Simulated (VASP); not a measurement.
# Hg2SO at 3 levels of theory: results, times and hardware

The system is a crystal of composition Hg2SO. A run at the HSE06 level (4 atoms, 4×4×4 k mesh) took 14 min in VASP, with 4 MPI ranks on an Intel Xeon Platinum 8488C (Sapphire Rapids).

Cell: 4 atoms, space group P-4m2, edges of 3.983, 3.983 and 5.415 Å, angles of 90°, 21.47 Å³ per atom. Single points with forces and stress, computed with VASP 6.6.1. Settings: no spin polarisation.

| Method | Basis | k mesh | Gap (eV) | Pressure (GPa) | Largest force (eV/Å) | Wall time | Hardware | Notes |
| --- | --- | --- | --- | --- | --- | --- | --- | --- |
| PBE | PAW (Hg, O, S), 520 eV | 4×4×4 | none | 3.2 | 0.144 | 15 s | 1 MPI rank, Intel Xeon 6975P-C (Granite Rapids) | also fields on a grid |
| r²SCAN | PAW (Hg, O, S), 660 eV | 6×6×4 | none | 0.6 | 0.048 | 2.8 min | 1 MPI rank, Intel Xeon |  |
| HSE06 | PAW (Hg, O, S), 520 eV | 4×4×4 | none | 0.3 | 0.113 | 14 min | 4 MPI ranks, Intel Xeon Platinum 8488C (Sapphire Rapids) | also fields on a grid |

No ratio to PBE is drawn for r²SCAN or HSE06, since the runs differ in hardware and settings. The times of r²SCAN and HSE06 include a first step with PBE, which took 43 s and 8.7 s.

Starting cell: 4 atoms, space group P-4m2, edges of 4.007, 4.007 and 5.564 Å, angles of 90°, 22.33 Å³ per atom. Relaxation of cell and atoms, computed with VASP 6.6.1. Settings: plane waves to 660 eV with PAW (Hg, O, S); a 6×6×4 k mesh; no spin polarisation. r²SCAN took 36 min with 1 MPI rank on an AMD EPYC (Zen 5). Result: relaxed volume 21.65 Å³/atom, no gap.

The time of r²SCAN includes a first relaxation with PBE, which took 2.2 min.

Each step of the HSE06 run was launched with `mpirun -np 4 vasp_std > vasp.out`.

Times are wall-clock times, each measured once on a host shared with other jobs, which makes it rough. The results hold for the settings shown, and need not be converged.
